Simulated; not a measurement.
# Ti22Ge2O48: results and run times by method

The system is a supercell of composition Ti22Ge2O48. A run at the HSE06 level (72 atoms, 1×1×1 k mesh) needed 38 s, on one NVIDIA H100 GPU and 4 threads of an AMD EPYC 7R13 (Zen 3). Every run below took under a minute.

Cell: 72 atoms, edges of 9.183, 9.183 and 8.817 Å, angles of 90°, 10.33 Å³ per atom. Single points with forces, populations and analysis of states, run with an electronic-structure code. Settings: no spin polarisation. Hardware for each run: one NVIDIA H100 GPU and 4 threads of an AMD EPYC 7R13 (Zen 3).

| Method | Basis | k mesh | Gap (eV) | Largest force (eV/Å) | Wall time | Notes |
| --- | --- | --- | --- | --- | --- | --- |
| PBE | PAW, 420 eV | 1×1×1 shifted | 2.24 | 0.108 | 12 s | symmetry off |
| r²SCAN | PAW, 500 eV | 1×1×1 shifted | 2.60 | 0.227 | 13 s | symmetry off |
| HSE06 | PAW, 420 eV | 1×1×1 | 3.43 | 0.235 | 38 s |  |
| PBE0 | PAW, 420 eV | 1×1×1 shifted | 4.57 | 0.202 | 45 s | symmetry off |

No ratio to PBE is drawn for r²SCAN, HSE06 or PBE0, because of different settings or a GPU on a shared host. The gap is 2.33 eV wider with PBE0 than with PBE.

The HSE06 run was launched with `dft run in.yaml --threads 4 --pin off --max-ram 61750MiB --runs-dir r --events-out ev --progress --plain --backend cuda --devices 0, --max-vram 37GiB`.

Times are wall-clock times, each measured once on a host shared with other jobs, which makes it rough. Other jobs may have used the GPU too. The program was a development build of December 2026, and later builds may differ in speed. Gaps lie between the cell's highest filled and lowest empty level on the k mesh. The 1×1×1 mesh is coarse, and a denser one would cost more. The results hold for the settings shown, and need not be converged.
